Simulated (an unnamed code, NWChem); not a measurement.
# Timings for CH5F3Si2: BLYP, CCSD(T) and more

CH5F3Si2 (SMILES F[SiH2]C[SiH](F)F) has 11 atoms, and is taken here as neutral and with spin multiplicity 1. A run at the CCSD(T)/def2-TZVPP level (278 basis functions) needed 3.0 min in the unnamed code, on 4 threads of an Intel Xeon at 2.6 GHz.

Neighbour distances: Si–F 1.59 to 1.60 Å, Si–C 1.84 to 1.86 Å, Si–H 1.48 Å, C–H 1.10 Å. Single points, run with the unnamed code. Each run used 4 threads of an Intel Xeon at 2.6 GHz.

| Method | Basis | Energy (hartree) | Correlation energy (hartree) | HOMO–LUMO gap (eV) | Dipole (D) | Wall time | Notes |
| --- | --- | --- | --- | --- | --- | --- | --- |
| BLYP-D4 | def2-TZVPP (278 functions) | −919.98350 | – | 7.05 | – | 2.2 s |  |
| revPBE-D4 | def2-TZVPP (278 functions) | −919.79350 | – | 7.10 | – | 2.2 s |  |
| B97M-V | def2-TZVPP (278 functions) | −919.76738 | – | 7.66 | – | 7.5 s |  |
| r²SCAN-D4 | def2-TZVPP (278 functions) | −919.82635 | – | 7.75 | 1.57 | 4.1 s | also forces |
| HSE06-D4 | def2-TZVPP (278 functions) | −919.41768 | – | 8.53 | – | 3.5 s |  |
| PBE0-D4 | def2-TZVPP (278 functions) | −919.44595 | – | 9.31 | – | 3.1 s |  |
| r²SCANh-D4 | def2-TZVPP (278 functions) | −919.80649 | – | 8.56 | – | 4.6 s |  |
| PBE-QIDH | def2-TZVPP (278 functions) | −919.23858 | – | – | – | 6.0 s | 14 frozen orbitals |
| MP2 | def2-QZVPP (518 functions) | −918.66804 | −1.26321 | – | – | 20 s | 14 frozen orbitals |
| RPA@PBE | def2-TZVPP (278 functions) | −919.12556 | −1.83666 | – | – | 5.5 s | 14 frozen orbitals |
| CCSD(T) | def2-TZVPP (278 functions) | −918.60071 | −1.23114 | – | – | 3.0 min | 14 frozen orbitals |

On like hardware and at like settings, PBE-QIDH/def2-TZVPP took about 2.8 times as long as BLYP-D4/def2-TZVPP, RPA@PBE/def2-TZVPP about 2.6 times and CCSD(T)/def2-TZVPP about 84 times. No ratio to BLYP-D4/def2-TZVPP is drawn for r²SCAN-D4/def2-TZVPP or MP2/def2-QZVPP, since the runs differ in settings.

Neighbour distances: Si–F 1.59 to 1.60 Å, Si–C 1.84 to 1.86 Å, Si–H 1.48 Å, C–H 1.10 Å. Single points with forces, run with NWChem 7.3.0.

| Method | Basis | Energy (hartree) | Correlation energy (hartree) | HOMO–LUMO gap (eV) | Dipole (D) | Notes |
| --- | --- | --- | --- | --- | --- | --- |
| TPSSh | 6-31+G* (126 functions) | −919.83148 | – | 8.20 | 1.64 |  |
| MP2 | pcseg-1 (117 functions) | −917.89816 | −0.87545 | – | – | 14 frozen orbitals |

The CCSD(T)/def2-TZVPP run was launched with `dft run in.yaml --threads 4 --pin off --events-out ev --progress --plain --max-ram 10444MiB`.

Times are wall-clock times, each measured once on a host shared with other jobs, which makes it rough. The times of the unnamed code are those of a development build of December 2026. Unless noted, its times include a search for a lower state from other starts. The results hold for the settings shown, and need not be converged.
